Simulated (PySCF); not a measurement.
# The cost of calculations on C2H7BO4Si

C2H7BO4Si (SMILES CC(=O)O[SiH2]B(O)O) has 15 atoms, and is taken here as neutral and with spin multiplicity 1. An NMR calculation at the PBE0/pcSseg-1 level (178 basis functions) took 24 s in PySCF, on 1 thread of an Arm Neoverse V2.

Neighbour distances include: Si–O 1.74 Å, B–Si 2.04 Å, C–O 1.22 to 1.32 Å, B–O 1.34 to 1.36 Å. NMR calculations, computed with PySCF 2.14.0 (with in-house routines). Settings: pcSseg-1 (178 functions); density fitting. Each run used 1 thread of an Arm Neoverse V2.

| Method | Mean C shielding (ppm) | Mean H shielding (ppm) | HOMO–LUMO gap (eV) | Wall time | Notes |
| --- | --- | --- | --- | --- | --- |
| KT3 | 88.2 | 27.08 | 5.48 | 31 s |  |
| PBE0 | 82.3 | 26.91 | 7.80 | 24 s | also field gradients |

No cost ratio is given, since the runs differ in settings.

Each time is the wall time of a single run on a host shared with other jobs, which makes it rough. Results belong to these settings; their convergence is not shown here.
